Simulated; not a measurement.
B2Cl6: results and run times by method

B2Cl6 (SMILES Cl[B-]1(Cl)[Cl+][B-](Cl)(Cl)[Cl+]1) has 8 atoms, and is taken here as neutral and with spin multiplicity 3, which need not be its ground state. A run at the PBE0/def2-SVPD level (202 basis functions) finished in 1.8 min, on 2 threads of an Arm Neoverse V1. Every run below took under five minutes.

Neighbour distances: B–Cl 1.76 to 1.98 Å. Single point, run with an electronic-structure code. Settings: def2-SVPD (202 functions); unrestricted. PBE0 took 1.8 min on 2 threads of an Arm Neoverse V1. Result: energy −2809.06586 hartree.

Another geometry was used too. Neighbour distances: B–Cl 1.75 to 2.02 Å. Single point, run with an electronic-structure code. Settings: def2-SVP (136 functions); unrestricted; no search from other starts. r²SCAN-D4 took 12 s on 2 threads of an Arm Neoverse V1. Result: energy −2809.81041 hartree.

The PBE0/def2-SVPD run was launched with:
    dft run input.yaml --threads 2 --pin off --max-ram 6090MiB --events-out events.jsonl --progress --plain --runs-dir runs

Each time is the wall time of a single run on a host shared with other jobs, which makes it rough. The times of the program are those of a development build of December 2026. Unless noted, its times include a search for a lower state from other starts. Results belong to these settings; their convergence is not shown here.
